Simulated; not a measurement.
# How long does CCSD(T) take for N2H2S?

N2H2S (SMILES N=NS) has 5 atoms, and is taken here as neutral and with spin multiplicity 1. A run at the CCSD(T)/def2-TZVPP level (132 basis functions) needed 7.5 s, on 1 thread of an Intel Xeon 6975P-C (Granite Rapids). Every run below took under ten seconds.

Neighbour distances: N–S 1.71 Å, N–N 1.23 Å, S–H 1.36 Å, N–H 1.03 Å. Single points, run with an electronic-structure code. Hardware for each run: 1 thread of an Intel Xeon 6975P-C (Granite Rapids).
- PBE0 (def2-TZVPD, 138 functions; also forces): 1.9 s; energy −508.62666 hartree, HOMO–LUMO gap 5.73 eV, dipole 0.62 D
- CCSD(T) (def2-TZVPP, 132 functions; 7 frozen orbitals): 7.5 s; energy −508.20837 hartree, correlation energy −0.63288 hartree

No cost ratio is given, since the runs differ in settings.

Another geometry was used too. Neighbour distances: N–S 1.63 Å, N–N 1.25 Å, S–H 1.36 Å, N–H 1.03 Å. Single point, computed with an electronic-structure code. Settings: def2-SVP (56 functions); no search from other starts. r²SCAN-D4 took 0.52 s on 1 thread of an Intel Xeon 6975P-C (Granite Rapids). Result: energy −508.52890 hartree.

The CCSD(T)/def2-TZVPP run was launched with `dft run input.yaml --threads 1 --pin off --max-ram 2610MiB --events-out events.jsonl --progress --plain --runs-dir runs`.

Times are wall-clock times, each measured once on a shared host, where other jobs can slow it. The times of the program are those of a development build of December 2026. Unless noted, its times include a search for a lower state from other starts. The results hold for the settings shown, and need not be converged.
